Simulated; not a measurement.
What PBE and CCSD(T) cost for C6H4O2

C6H4O2 has 12 atoms, and is taken here with a charge of +1 and with spin multiplicity 2. A run at the CCSD(T)/def2-TZVPP level (304 basis functions) needed 35 s, on one NVIDIA H100 GPU and 2 threads of an AMD EPYC 7R13 (Zen 3). Every run below took under a minute.

Neighbour distances: C–O 1.21 Å, C–C 1.33 to 1.48 Å, C–H 1.08 Å. Single points, computed with an electronic-structure code. Settings: unrestricted. Hardware for each run: one NVIDIA H100 GPU and 2 threads of an AMD EPYC 7R13 (Zen 3).

Method     Basis                       Energy (hartree)  Correlation energy (hartree)  Wall time  Notes
PBE-D4     def2-TZVPP (304 functions)  −380.83075        –                             16 s
r²SCAN-D4  def2-TZVPP (304 functions)  −381.05411        –                             16 s
B3LYP-D4   def2-TZVPP (304 functions)  −381.26149        –                             9.5 s
PBE0-D4    def2-TZVPP (304 functions)  −380.81175        –                             13 s
ωB97M-V    def2-TZVPP (304 functions)  −381.11039        –                             6.5 s
B2PLYP     def2-TZVPP (304 functions)  −380.93882        –                             10 s       8 frozen orbitals
MP2        def2-QZVPP (576 functions)  −380.42080        −1.33484                      24 s       8 frozen orbitals
CCSD(T)    def2-TZVPP (304 functions)  −380.46306        −1.39321                      35 s       8 frozen orbitals

No ratio to PBE-D4/def2-TZVPP is drawn for the higher levels, because of different settings or searches for a lower state. ⟨S²⟩ of the unrestricted determinant reaches 1.49, against 0.75 for a pure spin state. The T1 diagnostic reaches 0.052, so coupled cluster is less dependable here than usual.

The CCSD(T)/def2-TZVPP run was launched with:
    dft run in.yaml --threads 2 --pin off --events-out ev --progress --plain --max-ram 32768MiB --backend cuda --devices 0, --max-vram 18GiB

Each time is the wall time of a single run on a shared host, where other jobs can slow it. Other jobs may have used the GPU too. The program was a development build of December 2026, and later builds may differ in speed. Unless noted, its times include a search for a lower state from other starts. Results belong to these settings; their convergence is not shown here.
